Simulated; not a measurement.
# What PBE and HSE06 cost for C127N

The system is a supercell of composition C127N. A run at the HSE06 level (128 atoms, 1×1×1 shifted k mesh) took 31 s, on one NVIDIA GB200 GPU and 8 threads of an Arm Neoverse V2. Every run below took under a minute.

Cell: 128 atoms, edges of 10.052 Å, angles of 60°, 5.61 Å³ per atom. Single points with forces, populations and analysis of states, run with an electronic-structure code. Settings: a 1×1×1 shifted k mesh; spin-polarised; symmetry off.

| Method | Basis | Gap (eV) | Largest force (eV/Å) | Net moment (μB) | Wall time | Hardware |
| --- | --- | --- | --- | --- | --- | --- |
| LDA | PAW, 420 eV | 0.72 | 0.184 | 1.00 | 10 s | 1 × NVIDIA H100 + 4 threads, AMD EPYC 7R13 (Zen 3) |
| PBE | PAW, 420 eV | 1.02 | 0.108 | 1.00 | 11 s | 1 × NVIDIA H100 + 4 threads, AMD EPYC 7R13 (Zen 3) |
| r²SCAN | PAW, 500 eV | 1.74 | 0.332 | 1.00 | 15 s | 1 × NVIDIA H100 + 4 threads, AMD EPYC 7R13 (Zen 3) |
| HSE06 | PAW, 420 eV | 2.49 | 0.425 | 1.00 | 31 s | 1 × NVIDIA GB200 + 8 threads, Arm Neoverse V2 |
| PBE0 | PAW, 420 eV | 3.27 | 0.451 | 1.00 | 57 s | 1 × NVIDIA H100 + 4 threads, AMD EPYC 7R13 (Zen 3) |

No ratio to PBE is drawn for r²SCAN, HSE06 or PBE0, because of different hardware or settings or searches for a lower state. The gap is 1.47 eV wider with HSE06 than with PBE.

The HSE06 run was launched with `dft run in.yaml --threads 8 --pin off --max-ram 118750MiB --runs-dir r --events-out ev --progress --plain --backend cuda --devices 0, --max-vram 170GiB`.

Each time is the wall time of a single run on a host shared with other jobs, which makes it rough. Other jobs may have used the GPU too. The program was a development build of December 2026, and later builds may differ in speed. With spin, its times can include a search for a lower state. Gaps lie between the cell's highest filled and lowest empty level on the k mesh. The 1×1×1 mesh is coarse, and a denser one would cost more. The results hold for the settings shown, and need not be converged.
